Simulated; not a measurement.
Timings for B5As5: PBE and r²SCAN

The system is an interface cell of composition B5As5. A relaxation of the atoms and part of the cell at the r²SCAN level (10 atoms, 9×9×2 k mesh) finished in 58 s, on 4 threads of an AMD EPYC 7R43 (Zen 3). Every run below took under a minute.

Starting cell: 10 atoms, edges of 3.382, 3.382 and 13.806 Å, angles of 90°, 90° and 120°. Relaxation of the atoms and part of the cell, run with an electronic-structure code. Further output: fields on a grid. Settings: plane waves to 500 eV with PAW (an earlier set); a 9×9×2 k mesh; no spin polarisation. r²SCAN took 58 s on 4 threads of an AMD EPYC 7R43 (Zen 3). Result: gap 1.42 eV.

Another structure of this composition, at the start: 10 atoms, edges of 3.401, 3.401 and 13.883 Å, angles of 90°, 90° and 120°. Relaxation of the atoms and part of the cell, computed with an electronic-structure code. Further output: fields on a grid. Settings: plane waves to 420 eV with PAW (an earlier set); a 9×9×2 k mesh; no spin polarisation. PBE took 11 s on 4 threads of an Intel Xeon 6975P-C (Granite Rapids). Result: gap 1.25 eV.

The r²SCAN run was launched with:
    dft run input.yaml --threads 4 --pin off --max-ram 10240MiB --backend cpu --events-out ev --progress --plain --runs-dir out

Times are wall-clock times, each measured once on a shared host, where other jobs can slow it. The times of the program are those of a development build of December 2026. Gaps lie between the cell's highest filled and lowest empty level on the k mesh. Results belong to these settings; their convergence is not shown here.
